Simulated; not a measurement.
# Timings for CH3BrClSi: r²SCAN and PBE0

CH3BrClSi (SMILES C[Si+](Cl)Br) has 7 atoms, and is taken here with a charge of +1 and with spin multiplicity 3, which need not be its ground state. A run at the PBE0/def2-TZVPD level (210 basis functions) needed 2.1 min, on 1 thread of an Intel Xeon Platinum 8259CL (Cascade Lake).

Neighbour distances: Si–Br 2.13 Å, Si–Cl 1.99 Å, Si–C 1.83 Å, C–H 1.10 to 1.11 Å. Single point, run with an electronic-structure code. Settings: def2-TZVPD (210 functions); unrestricted. PBE0 took 2.1 min on 1 thread of an Intel Xeon Platinum 8259CL (Cascade Lake). Result: energy −3362.80685 hartree.

Another geometry was used too. Neighbour distances: Si–Br 2.16 Å, Si–Cl 1.94 Å, Si–C 1.87 Å, C–H 1.09 Å. Single point, computed with an electronic-structure code. Settings: def2-SVP (97 functions); unrestricted; no search from other starts. r²SCAN-D4 took 6.6 s on 1 thread of an Intel Xeon Platinum 8259CL (Cascade Lake). Result: energy −3362.72124 hartree.

The PBE0/def2-TZVPD run was launched with `dft run input.yaml --threads 1 --pin off --max-ram 2610MiB --events-out events.jsonl --progress --plain --runs-dir runs`.

Times are wall-clock times, each measured once on a host shared with other jobs, which makes it rough. The times of the program are those of a development build of December 2026. Unless noted, its times include a search for a lower state from other starts. The results hold for the settings shown, and need not be converged.
